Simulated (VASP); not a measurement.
# NaV2AgO4F4 at 2 levels of theory: results, times and hardware

The system is a periodic cell of composition NaV2AgO4F4. A run at the r²SCAN level (24 atoms, 2×4×4 k mesh) took 14 min in VASP, on one NVIDIA H100 GPU and 1 MPI rank on an AMD EPYC 7R13 (Zen 3).

Cell: 24 atoms, space group P2/c, edges of 10.383, 5.808 and 4.943 Å, angles of 90°, 90.1° and 90°, 12.42 Å³ per atom. Single points with forces and stress, computed with VASP 6.6.1. Settings: plane waves to 520 eV with PAW (Ag, F, Na_pv, O, V_sv); a 2×4×4 k mesh; no spin polarisation.

| Method | Gap (eV) | Pressure (GPa) | Largest force (eV/Å) | Wall time | Hardware | Notes |
| --- | --- | --- | --- | --- | --- | --- |
| PBE | 1.71 | 3.3 | 0.343 | 32 min | 1 MPI rank, AMD EPYC (Zen 5) |  |
| r²SCAN | 1.85 | −1.4 | 0.162 | 14 min | 1 × NVIDIA H100 + 1 MPI rank, AMD EPYC 7R13 (Zen 3) | also field gradients |

No cost ratio is given, since the runs differ in hardware and settings. The gap is 0.14 eV wider with r²SCAN than with PBE. The time of r²SCAN includes a first step with PBE, which took 8.0 min.

Each step of the r²SCAN run was launched with `mpirun -np 1 vasp_std > vasp.out`.

Each time is the wall time of a single run on a shared host, where other jobs can slow it. Other jobs may have used the GPU too. Gaps are read on the k mesh, which can miss the band edges. The results hold for the settings shown, and need not be converged.
